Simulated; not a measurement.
# The cost of calculations on Hg3Te3

Hg3Te3 has 6 atoms, and is taken here with a charge of −1 and with spin multiplicity 2. A run at the B3LYP-D4/def2-TZVP level (279 basis functions) needed 23 s, on 4 threads of an AMD EPYC 7R43 (Zen 3). Every run below took under a minute.

Neighbour distances: Hg–Te 2.73 Å. Single points, computed with an electronic-structure code. Settings: no search from other starts; core potential. Each one ran with 4 threads of an AMD EPYC 7R43 (Zen 3).
- PBE-D4 (def2-SVP, 174 functions; unrestricted; started from an earlier run): 6.5 s; energy −1264.86112 hartree
- B3LYP-D4 (def2-TZVP, 279 functions; restricted open-shell; density fitting; also forces): 23 s; energy −1265.26972 hartree
- PBE0-D4 (def2-SVP, 174 functions; unrestricted): 16 s; energy −1264.79052 hartree

No ratio to PBE-D4/def2-SVP is drawn for B3LYP-D4/def2-TZVP or PBE0-D4/def2-SVP, since the runs differ in settings. The highest filled level lies above zero in at least one run, where the extra charge is then held only by the finite basis.

The B3LYP-D4/def2-TZVP run was launched with `dft run in.yaml --threads 4 --pin off --events-out ev --progress --plain --max-ram 4787MiB`.

Times are wall-clock times, each measured once on a shared host, where other jobs can slow it. The times of the program are those of a development build of December 2026. The results hold for the settings shown, and need not be converged.
